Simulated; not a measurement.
# C2H4SSi: results and run times by method

C2H4SSi has 8 atoms, and is taken here as neutral and with spin multiplicity 1. A run at the CCSD(T)/def2-TZVPP level (202 basis functions) needed 80 s, on 2 threads of an Arm Neoverse V1. Every run below took under five minutes.

Neighbour distances: C–S 1.72 to 1.79 Å, Si–C 1.73 Å, C–H 1.09 to 1.10 Å. Single points, run with an electronic-structure code. Settings: def2-TZVPP (202 functions). Each run used 2 threads of an Arm Neoverse V1.

| Method | Energy (hartree) | Correlation energy (hartree) | HOMO–LUMO gap (eV) | Wall time | Notes |
| --- | --- | --- | --- | --- | --- |
| PBE-D4 | −765.85250 | – | – | 3.5 s |  |
| r²SCAN-D4 | −766.16440 | – | – | 8.0 s |  |
| B3LYP-D4 | −766.32211 | – | – | 3.9 s |  |
| PBE0-D4 | −765.91505 | – | 2.78 | 4.3 s |  |
| ωB97M-V | −766.18853 | – | – | 13 s |  |
| CCSD(T) | −765.17267 | −0.68774 | – | 80 s | 12 frozen orbitals |

With matching settings and hardware, r²SCAN-D4 took about 2.3 times as long as PBE-D4, ωB97M-V about 3.6 times and CCSD(T) about 23 times.

The CCSD(T) run was launched with `dft run in.yaml --threads 2 --pin off --events-out ev --progress --plain --max-ram 4352MiB`.

Times are wall-clock times, each measured once on a host shared with other jobs, which makes it rough. The program was a development build of December 2026, and later builds may differ in speed. Unless noted, its times include a search for a lower state from other starts. Results belong to these settings; their convergence is not shown here.
